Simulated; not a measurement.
# Timings for HfZrFe4: PBE and r²SCAN

The system is a crystal of composition HfZrFe4. A run at the r²SCAN level (6 atoms, 8×8×8 k mesh) needed 3.0 min, on 2 threads of an Arm Neoverse N1.

Cell: 6 atoms, space group F-43m, edges of 4.989 Å, angles of 60°, 14.64 Å³ per atom. Single points with forces, stress and populations, run with an electronic-structure code. Settings: spin-polarised.

| Method | Basis | k mesh | Gap (eV) | Pressure (GPa) | Net moment (μB) | Wall time | Hardware | Notes |
| --- | --- | --- | --- | --- | --- | --- | --- | --- |
| PBE | PAW, 420 eV | 4×4×4 | none | −3.6 | 6.00 | 22 s | 1 thread, Arm Neoverse V1 |  |
| r²SCAN | PAW, 500 eV | 8×8×8 | none | 0.5 | 7.23 | 3.0 min | 2 threads, Arm Neoverse N1 | also Bader charges and fields on a grid |

No ratio is drawn from the two times, since the runs differ in hardware and settings.

The r²SCAN run was launched with `dft run input.yaml --threads 2 --pin off --max-ram 4096MiB --backend cpu --events-out ev --progress --plain --runs-dir out`.

Times are wall-clock times, each measured once on a host shared with other jobs, which makes it rough. The times of the program are those of a development build of December 2026. With spin, its times can include a search for a lower state. The results hold for the settings shown, and need not be converged.
